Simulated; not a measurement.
# The cost of calculations on CoNiO2

The system is a crystal of composition CoNiO2. A run at the r²SCAN level (16 atoms, 6×6×6 k mesh) needed 5.4 min, on 8 threads of an Intel Xeon 6975P-C (Granite Rapids). Every run below took under ten minutes.

Cell: 16 atoms, space group Imma, edges of 6.061, 6.097 and 6.061 Å, angles of 59.8°, 60° and 59.8°, 9.87 Å³ per atom. Single points with forces, stress, bands on a path and populations, run with an electronic-structure code. Settings: a 6×6×6 k mesh; spin-polarised. Each one ran with 8 threads of an Intel Xeon 6975P-C (Granite Rapids).
- PBE+U (plane waves to 420 eV with PAW; U = 3.32 eV on Co, 6.2 eV on Ni): 7.1 min; gap 1.33 eV, pressure 0.0 GPa, largest force 0.052 eV/Å, net moment 4.00 μB
- r²SCAN (plane waves to 500 eV with PAW): 5.4 min; gap 0.75 eV, pressure −10.3 GPa, net moment 4.00 μB

No ratio is drawn from the two times, since the runs differ in settings.

The r²SCAN run was launched with `dft run input.yaml --threads 8 --pin off --max-ram 22528MiB --backend cpu --events-out ev --progress --plain --runs-dir out`.

Each time is the wall time of a single run on a shared host, where other jobs can slow it. The times of the program are those of a development build of December 2026. With spin, its times can include a search for a lower state. Gaps are read on the k mesh, which can miss the band edges. Some runs may not have reached the lowest state. The results hold for the settings shown, and need not be converged.
